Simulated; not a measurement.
# What PBE and PBE0 cost for C4H10W

C4H10W has 15 atoms, and is taken here with a charge of −1 and with spin multiplicity 2. A run at the PBE0-D4/def2-TZVPD level (281 basis functions) needed 29 s, on 4 threads of an Arm Neoverse V2. Every run below took under five minutes.

Neighbour distances: W–C 1.76 to 2.11 Å, C–H 1.10 to 1.12 Å. Single points, computed with an electronic-structure code. Settings: def2-TZVPD (281 functions); unrestricted; no search from other starts; core potential. Hardware for each run: 4 threads of an Arm Neoverse V2.

| Method | Energy (hartree) | Wall time | Notes |
| --- | --- | --- | --- |
| PBE-D4 | −225.36334 | 21 s | started from an earlier run |
| PBE0-D4 | −225.32633 | 29 s |  |
| ωB97M-V | −225.32473 | 3.2 min | started from an earlier run |

No ratio to PBE-D4 is drawn for PBE0-D4 or ωB97M-V, because of different settings or a start from an earlier run. The highest filled level lies above zero in at least one run, where the extra charge is then held only by the finite basis.

The PBE0-D4 run was launched with `dft run in.yaml --threads 4 --pin off --events-out ev --progress --plain --max-ram 4787MiB`.

Times are wall-clock times, each measured once on a shared host, where other jobs can slow it. The times of the program are those of a development build of December 2026. The results hold for the settings shown, and need not be converged.
